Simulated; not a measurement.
# The cost of calculations on CB

CB has 2 atoms, and is taken here with a charge of −1 and with spin multiplicity 1. A run at the B2PLYP/def2-TZVPD level (74 basis functions) needed 9.5 s, on 1 thread of an AMD EPYC 7R13 (Zen 3). Every run below took under a minute.

Neighbour distances: B–C 1.49 Å. Single points, computed with an electronic-structure code. Settings: unrestricted.

| Method | Basis | Energy (hartree) | Wall time | Hardware | Notes |
| --- | --- | --- | --- | --- | --- |
| PBE | def2-TZVPD (74 functions) | −62.66151 | 10 s | 1 thread, AMD EPYC 7R13 (Zen 3) |  |
| r²SCAN | def2-TZVPD (74 functions) | −62.71277 | 21 s | 1 thread, AMD EPYC 7R13 (Zen 3) |  |
| HF | aug-cc-pVDZ (46 functions) | −62.34730 | 1.7 s | 1 × NVIDIA H100 + 1 thread, AMD EPYC 7R13 (Zen 3) |  |
| B3LYP | def2-TZVPD (74 functions) | −62.75611 | 9.0 s | 1 thread, AMD EPYC 7R13 (Zen 3) |  |
| PBE0 | def2-TZVPD (74 functions) | −62.66000 | 6.5 s | 1 thread, AMD EPYC 7R13 (Zen 3) |  |
| ωB97M-V | def2-TZVPD (74 functions) | −62.71679 | 24 s | 1 thread, AMD EPYC 7R13 (Zen 3) |  |
| B2PLYP | def2-TZVPD (74 functions) | −62.68274 | 9.5 s | 1 thread, AMD EPYC 7R13 (Zen 3) | 2 frozen orbitals |

No ratio to PBE/def2-TZVPD is drawn for the higher levels, because of searches for a lower state. The highest filled level lies above zero in at least one run, where the extra charge is then held only by the finite basis. ⟨S²⟩ of the unrestricted determinant reaches 1.13, against 0.00 for a pure spin state.

The B2PLYP/def2-TZVPD run was launched with `dft run in.yaml --threads 1 --pin off --events-out ev --progress --plain --max-ram 5632MiB --backend cpu`.

Each time is the wall time of a single run on a shared host, where other jobs can slow it. Other jobs may have used the GPU too. The times of the program are those of a development build of December 2026. Unless noted, its times include a search for a lower state from other starts. Results belong to these settings; their convergence is not shown here.
